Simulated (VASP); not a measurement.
# LiTaBr3 at 2 levels of theory: results, times and hardware

The system is a crystal of composition LiTaBr3. A run at the r²SCAN level (10 atoms, 4×4×4 k mesh) needed 18 min in VASP, with 1 MPI rank on an Intel Xeon (Emerald Rapids).

Cell: 10 atoms, space group R3c, edges of 6.842, 6.842 and 7.301 Å, angles of 62.1°, 90° and 60°, 24.89 Å³ per atom. Single points with forces and stress, run with VASP 6.6.1. Settings: a 4×4×4 k mesh; no spin polarisation. Hardware for each run: 1 MPI rank on an Intel Xeon (Emerald Rapids).
- PBE (plane waves to 750 eV with PAW (Br, Li_sv, Ta_pv); also fields on a grid): 12 min; no gap, pressure 2.6 GPa, largest force 2.978 eV/Å
- r²SCAN (plane waves to 830 eV with PAW (Br, Li_sv, Ta_pv)): 18 min; no gap, pressure 1.5 GPa, largest force 3.059 eV/Å

No cost ratio is given, since the runs differ in settings. The forces show that the atoms are well away from equilibrium. The time of r²SCAN includes a first step with PBE, which took 4.7 min.

Each step of the r²SCAN run was launched with `mpirun -np 1 vasp_std > vasp.out`.

Each time is the wall time of a single run on a host shared with other jobs, which makes it rough. The results hold for the settings shown, and need not be converged.
